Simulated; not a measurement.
# How long does HSE06 take for Mg3Zn5O8?

The system is a periodic cell of composition Mg3Zn5O8. A run at the HSE06 level (192 atoms, 1×1×1 k mesh) needed 4.0 min, on one NVIDIA GB300 GPU and 8 threads of an Arm Neoverse V2. Every run below took under five minutes.

Cell: 192 atoms, space group P1, edges of 12.972, 16.891 and 10.356 Å, angles of 90°, 11.82 Å³ per atom. Single points with forces, populations and analysis of states, run with an electronic-structure code. Settings: a 1×1×1 k mesh; no spin polarisation. Each one ran with one NVIDIA GB300 GPU and 8 threads of an Arm Neoverse V2.

| Method | Basis | Gap (eV) | Largest force (eV/Å) | Wall time |
| --- | --- | --- | --- | --- |
| PBE | PAW, 420 eV | 1.64 | 0.214 | 9.9 s |
| r²SCAN | PAW, 500 eV | 2.12 | 0.118 | 16 s |
| HSE06 | PAW, 420 eV | 3.37 | 0.178 | 4.0 min |

No ratio to PBE is drawn for r²SCAN or HSE06, because of different settings or a GPU on a shared host. From PBE to HSE06 the gap goes from 1.64 to 3.37 eV.

The HSE06 run was launched with `dft run in.yaml --threads 8 --pin off --max-ram 118750MiB --runs-dir r --events-out ev --progress --plain --backend cuda --devices 0,`.

Times are wall-clock times, each measured once on a host shared with other jobs, which makes it rough. Other jobs may have used the GPU too. The times of the program are those of a development build of December 2026. Gaps are read on the k mesh, which can miss the band edges. The results hold for the settings shown, and need not be converged.
